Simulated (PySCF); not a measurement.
# How long does ωB97X take for C3H7N?

C3H7N has 11 atoms, and is taken here as neutral and with spin multiplicity 1. A run at the ωB97X-D3(BJ)/ma-def2-TZVP level (182 basis functions) took 6.3 s in PySCF, on 1 thread of an Arm Neoverse V1.

Neighbour distances: C–N 1.39 to 1.40 Å, C–C 1.48 to 1.60 Å, N–H 1.03 Å, C–H 1.10 Å. Single points, computed with PySCF 2.14.0 (with in-house routines). Settings: density fitting. Each run used 1 thread of an Arm Neoverse V1.
- TPSS-D3(BJ) (aug-pcseg-1, 155 functions): 16 s; energy −173.23065 hartree, HOMO–LUMO gap 4.21 eV, dipole 1.27 D
- ωB97X-D3(BJ) (ma-def2-TZVP, 182 functions): 6.3 s; energy −173.36552 hartree, HOMO–LUMO gap 9.47 eV, dipole 1.37 D

No ratio is drawn from the two times, since the runs differ in settings.

Each time is the wall time of a single run on a shared host, where other jobs can slow it. The results hold for the settings shown, and need not be converged.
